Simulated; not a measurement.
# The cost of calculations on Al2Se3

Al2Se3 has 5 atoms, and is taken here as neutral and with spin multiplicity 3, which need not be its ground state. A run at the CCSD(T)/def2-SVP level (132 basis functions) finished in 58 s, on 4 threads of an Arm Neoverse V2, building on an earlier run. Every run below took under a minute.

Neighbour distances: Al–Se 2.30 to 2.39 Å, Al–Al 2.80 Å. Single points, computed with an electronic-structure code. Settings: unrestricted; no search from other starts. Hardware for each run: 4 threads of an Arm Neoverse V2.

| Method | Basis | Energy (hartree) | Correlation energy (hartree) | Wall time | Notes |
| --- | --- | --- | --- | --- | --- |
| LDA | def2-TZVP (218 functions) | −7677.36930 | – | 3.4 s | started from an earlier run |
| PBE-D4 | def2-TZVP (218 functions) | −7688.37286 | – | 7.0 s | started from an earlier run |
| r²SCAN-D4 | def2-TZVP (218 functions) | −7689.63440 | – | 33 s | started from an earlier run |
| HF | STO-3G (72 functions) | −7598.91762 | – | 0.85 s |  |
| PBE0-D4 | def2-TZVP (218 functions) | −7688.64645 | – | 17 s | started from an earlier run |
| r²SCANh-D4 | def2-TZVP (218 functions) | −7689.62240 | – | 35 s | started from an earlier run |
| MP2 | def2-TZVP (218 functions) | −7684.47078 | −0.87818 | 12 s | 37 frozen orbitals; started from an earlier run |
| CCSD(T) | def2-SVP (132 functions) | −7683.32430 | −0.79394 | 58 s | 37 frozen orbitals; started from an earlier run |

No ratio to PBE-D4/def2-TZVP is drawn for the higher levels, because of different settings or a start from an earlier run.

The CCSD(T)/def2-SVP run was launched with `dft run in.yaml --threads 4 --pin off --events-out ev --progress --plain --max-ram 4787MiB`.

Times are wall-clock times, each measured once on a shared host, where other jobs can slow it. The times of the program are those of a development build of December 2026. The results hold for the settings shown, and need not be converged.
